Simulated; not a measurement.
# NaBNH3O: results and run times by method

NaBNH3O has 7 atoms, and is taken here as neutral and with spin multiplicity 1. A run at the r²SCAN-D4/def2-SVP level (72 basis functions) finished in 5.4 s, on 1 thread of an AMD EPYC (Zen 3). Every run below took under ten seconds.

Neighbour distances include: Na–O 2.68 Å, Na–N 2.78 Å, Na–B 2.59 Å, B–O 1.31 Å. Single points, computed with an electronic-structure code. Each run used 1 thread of an AMD EPYC (Zen 3).

| Method | Basis | Energy (hartree) | Wall time | Notes |
| --- | --- | --- | --- | --- |
| r²SCAN-D4 | def2-SVP (72 functions) | −318.61784 | 5.4 s | no search from other starts |
| HF | STO-3G (27 functions) | −313.45063 | 1.2 s |  |

No ratio is drawn from the two times, since the runs differ in settings. A busy host probably lengthened the run of r²SCAN-D4/def2-SVP.

The r²SCAN-D4/def2-SVP run was launched with `dft run input.yaml --threads 1 --pin off --max-ram 2610MiB --events-out events.jsonl --progress --plain --runs-dir runs`.

Times are wall-clock times, each measured once on a shared host, where other jobs can slow it. The program was a development build of December 2026, and later builds may differ in speed. Unless noted, its times include a search for a lower state from other starts. The results hold for the settings shown, and need not be converged.
